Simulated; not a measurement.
# Ca33O31 at 2 levels of theory: results, times and hardware

The system is a supercell of composition Ca33O31 with a charge of −1 per cell. A run at the HSE06 level (64 atoms, 1×1×1 shifted k mesh) finished in 26 s, on one NVIDIA GB200 GPU and 8 threads of an Arm Neoverse V2. Every run below took under a minute.

Cell: 64 atoms, edges of 9.535 Å, angles of 90°, 13.55 Å³ per atom. Single point with forces, populations and analysis of states, run with an electronic-structure code. Settings: plane waves to 420 eV with PAW; a 1×1×1 shifted k mesh; spin-polarised; symmetry off. HSE06 took 26 s on one NVIDIA GB200 GPU and 8 threads of an Arm Neoverse V2. Result: gap 0.82 eV, largest force 0.231 eV/Å, net moment 1.00 μB.

Starting cell: 64 atoms, edges of 9.535 Å, angles of 90°, 13.55 Å³ per atom. Its atoms' positions may differ from those above. Relaxation of the atoms, computed with an electronic-structure code. Further output: populations. Settings: plane waves to 420 eV with PAW; a 1×1×1 shifted k mesh; spin-polarised; symmetry off. PBEsol took 10 s on one NVIDIA GB200 GPU and 8 threads of an Arm Neoverse V2. Result: gap 0.27 eV, net moment 1.00 μB.

The HSE06 run was launched with `dft run in.yaml --threads 8 --pin off --max-ram 118750MiB --runs-dir r --events-out ev --progress --plain --backend cuda --devices 0, --max-vram 170GiB`.

Times are wall-clock times, each measured once on a shared host, where other jobs can slow it. Other jobs may have used the GPU too. The times of the program are those of a development build of December 2026. With spin, its times can include a search for a lower state. Gaps lie between the cell's highest filled and lowest empty level on the k mesh. Some runs may not have reached the lowest state. Results belong to these settings; their convergence is not shown here.
